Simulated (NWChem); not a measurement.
# How long does PBE0 take for CH5InN?

CH5InN (SMILES [CH3][In][NH2]) has 8 atoms, and is taken here as neutral and with spin multiplicity 2. A run at the PBE0/def2-SVP level (79 basis functions) took 66 s in NWChem, on 1 thread of an Intel Xeon Platinum 8488C (Sapphire Rapids). Every run below took under five minutes.

Neighbour distances: In–N 2.05 Å, In–C 2.20 Å, N–H 1.01 Å, C–H 1.09 Å. Single points with forces, run with NWChem 7.3.0. Settings: def2-SVP (79 functions); unrestricted; core potential. Each one ran with 1 thread of an Intel Xeon Platinum 8488C (Sapphire Rapids).

| Method | Energy (hartree) | Dipole (D) | Wall time |
| --- | --- | --- | --- |
| HF | −284.33536 | 0.94 | 25 s |
| PBE0 | −285.77669 | 0.83 | 66 s |

No ratio is drawn from the two times, since the runs differ in settings.

The PBE0 run was launched with `python run.py`.

Times are wall-clock times, each measured once on a shared host, where other jobs can slow it. Results belong to these settings; their convergence is not shown here.
